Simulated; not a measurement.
# How long does r²SCAN take for AlSiH2OF?

AlSiH2OF (SMILES O=[Si+][AlH2-][F]) has 6 atoms, and is taken here as neutral and with spin multiplicity 1. A run at the r²SCAN-D4/def2-SVP level (74 basis functions) finished in 3.3 s, on 1 thread of an Intel Xeon at 2.5 GHz (Skylake/Cascade Lake).

Neighbour distances: Al–Si 2.54 Å, Al–F 1.66 Å, Si–O 1.50 Å, Al–H 1.55 to 1.56 Å. Single points, computed with an electronic-structure code. Hardware for each run: 1 thread of an Intel Xeon at 2.5 GHz (Skylake/Cascade Lake).

| Method | Basis | Energy (hartree) | Wall time | Notes |
| --- | --- | --- | --- | --- |
| r²SCAN-D4 | def2-SVP (74 functions) | −707.78941 | 3.3 s | no search from other starts |
| HF | STO-3G (30 functions) | −697.63584 | 0.48 s |  |

No ratio is drawn from the two times, since the runs differ in settings.

The r²SCAN-D4/def2-SVP run was launched with `dft run input.yaml --threads 1 --pin off --max-ram 2610MiB --events-out events.jsonl --progress --plain --runs-dir runs`.

Times are wall-clock times, each measured once on a host shared with other jobs, which makes it rough. The program was a development build of December 2026, and later builds may differ in speed. Unless noted, its times include a search for a lower state from other starts. Results belong to these settings; their convergence is not shown here.
